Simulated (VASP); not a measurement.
# Y2CO2: results and run times by method

The system is a slab of composition Y2CO2. A run at the r²SCAN level (5 atoms, 9×9×1 k mesh) needed 13 min in VASP, with 1 MPI rank on an AMD EPYC 7R13 (Zen 3).

Cell: 5 atoms, edges of 3.636, 3.636 and 34.000 Å, angles of 90°, 90° and 120°. Single points with forces, stress and fields on a grid, computed with VASP 6.6.1. Settings: a 9×9×1 k mesh; no spin polarisation.

| Method | Basis | Gap (eV) | Largest force (eV/Å) | Wall time | Hardware |
| --- | --- | --- | --- | --- | --- |
| PBE-D3(BJ) | PAW (C, O, Y_sv), 520 eV | 1.68 | 0.007 | 3.7 min | 1 MPI rank, AMD EPYC (Zen 5) |
| r²SCAN | PAW (C, O, Y_sv), 580 eV | 2.10 | 0.221 | 13 min | 1 MPI rank, AMD EPYC 7R13 (Zen 3) |

No cost ratio is given, since the runs differ in hardware and settings. The time of r²SCAN includes a first step with PBE, which took 3.5 min.

Each step of the r²SCAN run was launched with `mpirun -np 1 vasp_std > vasp.out`.

Each time is the wall time of a single run on a host shared with other jobs, which makes it rough. Gaps lie between the cell's highest filled and lowest empty level on the k mesh. The results hold for the settings shown, and need not be converged.
